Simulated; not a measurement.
# C2H5CaF: results and run times by method

C2H5CaF (SMILES C[CH2][Ca][F]) has 9 atoms, and is taken here as neutral and with spin multiplicity 1. A run at the CCSD(T)/def2-TZVP level (159 basis functions) finished in 40 s, on 2 threads of an Arm Neoverse V2.

Neighbour distances: Ca–F 1.97 Å, Ca–C 2.43 Å, C–C 1.54 Å, C–H 1.11 Å. Single points, computed with an electronic-structure code. Hardware for each run: 2 threads of an Arm Neoverse V2.
- PBE0 (def2-TZVPD, 195 functions; also forces): 4.5 s; energy −856.40087 hartree, HOMO–LUMO gap 3.50 eV, dipole 5.28 D
- CCSD(T) (def2-TZVP, 159 functions; 8 frozen orbitals): 40 s; energy −855.83430 hartree, correlation energy −0.88339 hartree

No ratio is drawn from the two times, since the runs differ in settings.

Another geometry was used too. Neighbour distances: Ca–F 1.86 Å, Ca–C 2.34 Å, C–C 1.52 Å, C–H 1.09 to 1.10 Å. Single point, computed with an electronic-structure code. Settings: def2-SVP (91 functions); no search from other starts. r²SCAN-D4 took 1.5 s on 2 threads of an Arm Neoverse V2. Result: energy −856.33889 hartree.

The CCSD(T)/def2-TZVP run was launched with `dft run input.yaml --threads 2 --pin off --max-ram 4350MiB --events-out events.jsonl --progress --plain --runs-dir runs`.

Each time is the wall time of a single run on a host shared with other jobs, which makes it rough. The program was a development build of December 2026, and later builds may differ in speed. Unless noted, its times include a search for a lower state from other starts. Results belong to these settings; their convergence is not shown here.
